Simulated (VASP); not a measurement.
# P: results and run times by method

The system is a crystal of composition P. A run at the r²SCAN level (8 atoms, 4×4×4 k mesh) needed 2.3 min in VASP, with 1 MPI rank on an Intel Xeon Platinum 8559C (Emerald Rapids). Every run below took under five minutes.

Cell: 8 atoms, space group Pm-3n, edges of 6.065 Å, angles of 90°, 27.89 Å³ per atom. Single points, computed with VASP 6.6.1. Settings: plane waves to 520 eV with PAW (P); a 4×4×4 k mesh; no spin polarisation.

| Method | Gap (eV) | Pressure (GPa) | Wall time | Hardware |
| --- | --- | --- | --- | --- |
| PBEsol | none | −17.9 | 48 s | 1 MPI rank, AMD EPYC (Zen 5) |
| r²SCAN | none | −16.4 | 2.3 min | 1 MPI rank, Intel Xeon Platinum 8559C (Emerald Rapids) |

No cost ratio is given, since the runs differ in hardware. The time of r²SCAN includes a first step with PBE, which took 30 s.

Each step of the r²SCAN run was launched with `mpirun -np 1 vasp_std > vasp.out`.

Each time is the wall time of a single run on a host shared with other jobs, which makes it rough. Results belong to these settings; their convergence is not shown here.
